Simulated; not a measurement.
# Timings for Li4ZrO3: PBE and r²SCAN

The system is a crystal of composition Li4ZrO3. A run at the r²SCAN level (8 atoms, 10×10×8 k mesh) needed 83 s, on 1 thread of an Intel Xeon Platinum 8259CL (Cascade Lake). Every run below took under five minutes.

Cell: 8 atoms, space group C2/m, edges of 5.218, 5.218 and 6.815 Å, angles of 129°, 129° and 47.2°, 12.38 Å³ per atom. Single points with forces and stress, run with an electronic-structure code. Settings: a 10×10×8 k mesh; no spin polarisation. Each run used 1 thread of an Intel Xeon Platinum 8259CL (Cascade Lake).
- PBE (plane waves to 420 eV with PAW; also bands on a path, DOS, Bader charges, populations and fields on a grid): 4.0 min; gap 0.30 eV, pressure 0.0 GPa, largest force 0.007 eV/Å
- r²SCAN (plane waves to 500 eV with PAW): 83 s; gap 0.50 eV, pressure −1.5 GPa, largest force 0.074 eV/Å

No ratio is drawn from the two times, since the runs differ in settings.

The r²SCAN run was launched with `dft run input.yaml --threads 1 --pin off --max-ram 2560MiB --backend cpu --events-out ev --progress --plain --runs-dir out`.

Each time is the wall time of a single run on a host shared with other jobs, which makes it rough. The program was a development build of December 2026, and later builds may differ in speed. Gaps are read on the k mesh, which can miss the band edges. Results belong to these settings; their convergence is not shown here.
